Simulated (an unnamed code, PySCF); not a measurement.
# C2H7InO2 at 14 levels of theory: results, times and hardware

C2H7InO2 (SMILES C[O][InH][CH2]O) has 12 atoms, and is taken here as neutral and with spin multiplicity 1. A run at the CCSD(T)/def2-TZVPP level (272 basis functions) finished in 6.4 min in the unnamed code, on 4 threads of an Arm Neoverse V2.

Neighbour distances include: In–O 2.01 Å, In–C 2.18 Å, C–O 1.39 to 1.42 Å, In–H 1.71 Å. Single points, computed with the unnamed code. Settings: core potential. Each one ran with 4 threads of an Arm Neoverse V2.

| Method | Basis | Energy (hartree) | Correlation energy (hartree) | HOMO–LUMO gap (eV) | Dipole (D) | Wall time | Notes |
| --- | --- | --- | --- | --- | --- | --- | --- |
| BLYP-D4 | def2-TZVPP (272 functions) | −420.97468 | – | 3.32 | – | 2.4 s |  |
| revPBE-D4 | def2-TZVPP (272 functions) | −421.07114 | – | 3.43 | – | 2.1 s |  |
| B97M-V | def2-TZVPP (272 functions) | −421.02522 | – | 3.68 | – | 11 s |  |
| r²SCAN-D4 | def2-TZVPP (272 functions) | −421.01800 | – | 3.88 | 1.82 | 5.0 s | also forces |
| BHLYP-D4 | def2-TZVPP (272 functions) | −420.86759 | – | 7.19 | – | 3.3 s |  |
| HSE06-D4 | def2-TZVPP (272 functions) | −420.80084 | – | 4.62 | – | 3.5 s |  |
| PBE0-D4 | def2-TZVPP (272 functions) | −420.81433 | – | 5.37 | – | 2.9 s |  |
| PBE-QIDH | def2-TZVPP (272 functions) | −420.57038 | – | – | – | 6.5 s | 8 frozen orbitals |
| MP2 | def2-QZVPP (520 functions) | −420.18762 | −1.37674 | – | – | 29 s | 8 frozen orbitals |
| RPA@PBE | def2-TZVPP (272 functions) | −420.47643 | −1.75265 | – | – | 12 s | 8 frozen orbitals |
| CCSD(T) | def2-TZVPP (272 functions) | −419.99081 | −1.19279 | – | – | 6.4 min | 8 frozen orbitals |

With matching settings and hardware, PBE-QIDH/def2-TZVPP took about 2.7 times as long as BLYP-D4/def2-TZVPP, RPA@PBE/def2-TZVPP about 5.0 times and CCSD(T)/def2-TZVPP about 160 times. No ratio to BLYP-D4/def2-TZVPP is drawn for r²SCAN-D4/def2-TZVPP or MP2/def2-QZVPP, since the runs differ in settings.

Another geometry was used too. Neighbour distances include: In–O 1.98 Å, In–C 2.33 Å, C–O 1.39 to 1.40 Å, In–H 1.75 Å. Single points, run with PySCF 2.14.0. Hardware for each run: 1 thread of an Intel Xeon at 2.5 GHz (Skylake/Cascade Lake).

| Method | Basis | Energy (hartree) | Correlation energy (hartree) | HOMO–LUMO gap (eV) | Dipole (D) | Notes |
| --- | --- | --- | --- | --- | --- | --- |
| BLYP | 3-21G (81 functions) | −5946.70364 | – | 2.78 | 2.39 | also forces |
| HF | def2-SVP (117 functions) | −418.50755 | – | 10.58 | 2.59 | core potential; also forces |
| PBE0 | def2-SVP (117 functions) | −420.51530 | – | 5.16 | 2.34 | core potential; also forces |
| CCSD(T) | def2-SVP (117 functions) | −419.32696 | −0.81941 | – | – | 8 frozen orbitals; core potential |

No ratio to BLYP/3-21G is drawn for PBE0/def2-SVP or CCSD(T)/def2-SVP, since the runs differ in settings.

The CCSD(T)/def2-TZVPP run was launched with `dft run in.yaml --threads 4 --pin off --events-out ev --progress --plain --max-ram 10444MiB`.

Times are wall-clock times, each measured once on a shared host, where other jobs can slow it. The unnamed code was a development build of December 2026, and later builds may differ in speed. Unless noted, its times include a search for a lower state from other starts. The results hold for the settings shown, and need not be converged.
